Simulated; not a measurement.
# What LDA and CCSD(T) cost for C2H7Sn

C2H7Sn (SMILES C[CH2][SnH2]) has 10 atoms, and is taken here as neutral and with spin multiplicity 2. A run at the CCSD(T)/def2-TZVPP level (210 basis functions) took 4.9 min, on 4 threads of an Arm Neoverse V2. Every run below took under ten minutes.

Neighbour distances: Sn–C 2.17 Å, C–C 1.52 Å, Sn–H 1.73 Å, C–H 1.09 to 1.10 Å. Single points, computed with an electronic-structure code. Settings: unrestricted; core potential. Each one ran with 4 threads of an Arm Neoverse V2.

| Method | Basis | Energy (hartree) | Correlation energy (hartree) | Dipole (D) | Wall time | Notes |
| --- | --- | --- | --- | --- | --- | --- |
| LDA | def2-TZVPP (210 functions) | −293.57326 | – | – | 1.4 s |  |
| revPBE-D4 | def2-TZVPP (210 functions) | −294.74377 | – | – | 2.4 s |  |
| B97M-V | def2-TZVPP (210 functions) | −294.70415 | – | – | 10 s |  |
| r²SCAN-D4 | def2-TZVPP (210 functions) | −294.73149 | – | 1.14 | 6.0 s | also forces |
| HSE06-D4 | def2-TZVPP (210 functions) | −294.60270 | – | – | 4.1 s |  |
| PBE0-D4 | def2-TZVPP (210 functions) | −294.61025 | – | – | 4.0 s |  |
| ωB97X-V | def2-TZVPP (210 functions) | −294.65775 | – | – | 9.5 s |  |
| B2PLYP | def2-TZVPP (210 functions) | −294.40784 | – | – | 6.0 s | 6 frozen orbitals |
| MP2 | def2-QZVPP (406 functions) | −294.06217 | −0.90919 | – | 19 s | 6 frozen orbitals |
| RPA@PBE | def2-TZVPP (210 functions) | −294.20090 | −1.09506 | – | 6.5 s | 6 frozen orbitals |
| CCSD(T) | def2-TZVPP (210 functions) | −293.87921 | −0.73180 | – | 4.9 min | 6 frozen orbitals |

No ratio to LDA/def2-TZVPP is drawn for the higher levels, because of different settings or searches for a lower state.

The CCSD(T)/def2-TZVPP run was launched with `dft run in.yaml --threads 4 --pin off --events-out ev --progress --plain --max-ram 10444MiB`.

Times are wall-clock times, each measured once on a host shared with other jobs, which makes it rough. The times of the program are those of a development build of December 2026. Unless noted, its times include a search for a lower state from other starts. Results belong to these settings; their convergence is not shown here.
